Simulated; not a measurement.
# AlSiNH4BrCl at 11 levels of theory: results, times and hardware

AlSiNH4BrCl (SMILES [NH2][Al]([Br])[SiH2]Cl) has 9 atoms, and is taken here as neutral and with spin multiplicity 1. A run at the CCSD(T)/def2-TZVPP level (261 basis functions) finished in 3.5 min, on 4 threads of an Arm Neoverse V2.

Neighbour distances include: Al–Br 2.26 Å, Si–Cl 2.08 Å, Al–Si 2.44 Å, Al–N 1.75 Å. Single points, run with an electronic-structure code. Each run used 4 threads of an Arm Neoverse V2.

| Method | Basis | Energy (hartree) | Correlation energy (hartree) | HOMO–LUMO gap (eV) | Dipole (D) | Wall time | Notes |
| --- | --- | --- | --- | --- | --- | --- | --- |
| BLYP-D4 | def2-TZVPP (261 functions) | −3623.67422 | – | 4.53 | – | 2.2 s |  |
| revPBE-D4 | def2-TZVPP (261 functions) | −3623.23760 | – | 4.53 | – | 2.3 s |  |
| B97M-V | def2-TZVPP (261 functions) | −3622.93381 | – | 4.87 | – | 10 s |  |
| r²SCAN-D4 | def2-TZVPP (261 functions) | −3623.53260 | – | 4.99 | 1.21 | 5.5 s | also forces |
| CAM-B3LYP-D4 | def2-TZVPP (261 functions) | −3623.79143 | – | 8.75 | – | 4.9 s |  |
| HSE06-D4 | def2-TZVPP (261 functions) | −3622.89732 | – | 5.71 | – | 4.6 s |  |
| PBE0-D4 | def2-TZVPP (261 functions) | −3622.91644 | – | 6.47 | – | 4.4 s |  |
| B2PLYP | def2-TZVPP (261 functions) | −3622.86439 | – | – | – | 6.5 s | 25 frozen orbitals |
| MP2 | def2-QZVPP (476 functions) | −3621.09414 | −1.23690 | – | – | 23 s | 25 frozen orbitals |
| RPA@PBE | def2-TZVPP (261 functions) | −3621.12779 | −1.41809 | – | – | 5.5 s | 25 frozen orbitals |
| CCSD(T) | def2-TZVPP (261 functions) | −3620.72939 | −0.95287 | – | – | 3.5 min | 25 frozen orbitals |

At the same numerical settings on the same kind of machine, B2PLYP/def2-TZVPP took about 3.0 times as long as BLYP-D4/def2-TZVPP, RPA@PBE/def2-TZVPP about 2.5 times and CCSD(T)/def2-TZVPP about 95 times. No ratio to BLYP-D4/def2-TZVPP is drawn for r²SCAN-D4/def2-TZVPP or MP2/def2-QZVPP, since the runs differ in settings.

The CCSD(T)/def2-TZVPP run was launched with `dft run in.yaml --threads 4 --pin off --events-out ev --progress --plain --max-ram 10444MiB`.

Times are wall-clock times, each measured once on a host shared with other jobs, which makes it rough. The times of the program are those of a development build of December 2026. Unless noted, its times include a search for a lower state from other starts. The results hold for the settings shown, and need not be converged.
